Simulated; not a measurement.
# What HF and r²SCAN cost for C5H7FO2

C5H7FO2 (SMILES O=C1OCC1CCF) has 15 atoms, and is taken here as neutral and with spin multiplicity 1. A run at the r²SCAN-D4/def2-SVP level (147 basis functions) took 1.8 s, on 4 threads of an Arm Neoverse V2. Every run below took under ten seconds.

Neighbour distances: C–F 1.38 Å, C–O 1.19 to 1.44 Å, C–C 1.52 to 1.54 Å, C–H 1.09 Å. Single points, run with an electronic-structure code. Hardware for each run: 4 threads of an Arm Neoverse V2.

| Method | Basis | Energy (hartree) | Wall time | Notes |
| --- | --- | --- | --- | --- |
| r²SCAN-D4 | def2-SVP (147 functions) | −444.45233 | 1.8 s | no search from other starts |
| HF | STO-3G (47 functions) | −436.81014 | 0.16 s |  |

No cost ratio is given, since the runs differ in settings.

The r²SCAN-D4/def2-SVP run was launched with `dft run input.yaml --threads 4 --pin off --max-ram 7830MiB --events-out events.jsonl --progress --plain --runs-dir runs`.

Times are wall-clock times, each measured once on a shared host, where other jobs can slow it. The program was a development build of December 2026, and later builds may differ in speed. Unless noted, its times include a search for a lower state from other starts. Results belong to these settings; their convergence is not shown here.
